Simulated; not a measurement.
# What LDA and CCSD(T) cost for C3H5ClO

C3H5ClO (SMILES ClC1CCO1) has 10 atoms, and is taken here as neutral and with spin multiplicity 1. A run at the CCSD(T)/def2-TZVPP level (236 basis functions) finished in 37 s, on 4 threads of an Intel Xeon 6975P-C (Granite Rapids).

Neighbour distances: C–Cl 1.80 Å, C–O 1.40 to 1.44 Å, C–C 1.52 to 1.53 Å, C–H 1.09 Å. Single points, computed with an electronic-structure code. Each one ran with 4 threads of an Intel Xeon 6975P-C (Granite Rapids).

| Method | Basis | Energy (hartree) | Correlation energy (hartree) | HOMO–LUMO gap (eV) | Dipole (D) | Wall time | Notes |
| --- | --- | --- | --- | --- | --- | --- | --- |
| LDA | def2-TZVPP (236 functions) | −649.69345 | – | 6.17 | – | 0.65 s |  |
| revPBE-D4 | def2-TZVPP (236 functions) | −652.68947 | – | 6.31 | – | 1.1 s |  |
| B97M-V | def2-TZVPP (236 functions) | −652.66501 | – | 7.03 | – | 3.6 s |  |
| r²SCAN-D4 | def2-TZVPP (236 functions) | −652.66706 | – | 6.89 | 2.91 | 2.5 s | also forces |
| BHLYP-D4 | def2-TZVPP (236 functions) | −652.69736 | – | 11.23 | – | 1.8 s |  |
| HSE06-D4 | def2-TZVPP (236 functions) | −652.42144 | – | 8.08 | – | 1.6 s |  |
| PBE0-D4 | def2-TZVPP (236 functions) | −652.43982 | – | 8.87 | – | 1.6 s |  |
| PBE-QIDH | def2-TZVPP (236 functions) | −652.32094 | – | – | – | 3.3 s | 9 frozen orbitals |
| MP2 | def2-QZVPP (448 functions) | −651.94005 | −0.99466 | – | – | 13 s | 9 frozen orbitals |
| RPA@PBE | def2-TZVPP (236 functions) | −652.35847 | −1.49059 | – | – | 3.1 s | 9 frozen orbitals |
| CCSD(T) | def2-TZVPP (236 functions) | −651.92963 | −1.00567 | – | – | 37 s | 9 frozen orbitals |

On like hardware and at like settings, PBE-QIDH/def2-TZVPP took about 3.2 times as long as revPBE-D4/def2-TZVPP, RPA@PBE/def2-TZVPP about 2.9 times and CCSD(T)/def2-TZVPP about 35 times. No ratio to revPBE-D4/def2-TZVPP is drawn for r²SCAN-D4/def2-TZVPP or MP2/def2-QZVPP, since the runs differ in settings.

The CCSD(T)/def2-TZVPP run was launched with `dft run in.yaml --threads 4 --pin off --events-out ev --progress --plain --max-ram 10444MiB`.

Times are wall-clock times, each measured once on a host shared with other jobs, which makes it rough. The program was a development build of December 2026, and later builds may differ in speed. Unless noted, its times include a search for a lower state from other starts. Results belong to these settings; their convergence is not shown here.
